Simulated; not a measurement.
# How long does PBE0 take for C2H7SZn?

C2H7SZn (SMILES C[SH+][Zn][CH3]) has 11 atoms, and is taken here with a charge of +1 and with spin multiplicity 3, which need not be its ground state. A run at the PBE0/def2-TZVPD level (234 basis functions) finished in 28 s, on 2 threads of an Intel Xeon at 2.7 GHz. Every run below took under a minute.

Neighbour distances include: Zn–S 2.37 Å, Zn–C 1.92 Å, C–S 1.82 Å, S–H 1.36 Å. Single point, run with an electronic-structure code. Settings: def2-TZVPD (234 functions); unrestricted. PBE0 took 28 s on 2 threads of an Intel Xeon at 2.7 GHz. Result: energy −2257.14485 hartree.

Another geometry was used too. Neighbour distances include: Zn–S 2.60 Å, Zn–C 2.00 Å, C–S 1.83 Å, S–H 1.34 Å. Single point, computed with an electronic-structure code. Settings: def2-SVP (112 functions); unrestricted; no search from other starts. r²SCAN-D4 took 4.2 s on 2 threads of an Intel Xeon at 2.7 GHz. Result: energy −2257.08782 hartree.

The PBE0/def2-TZVPD run was launched with `dft run input.yaml --threads 2 --pin off --max-ram 4350MiB --events-out events.jsonl --progress --plain --runs-dir runs`.

Each time is the wall time of a single run on a host shared with other jobs, which makes it rough. The program was a development build of December 2026, and later builds may differ in speed. Unless noted, its times include a search for a lower state from other starts. The results hold for the settings shown, and need not be converged.
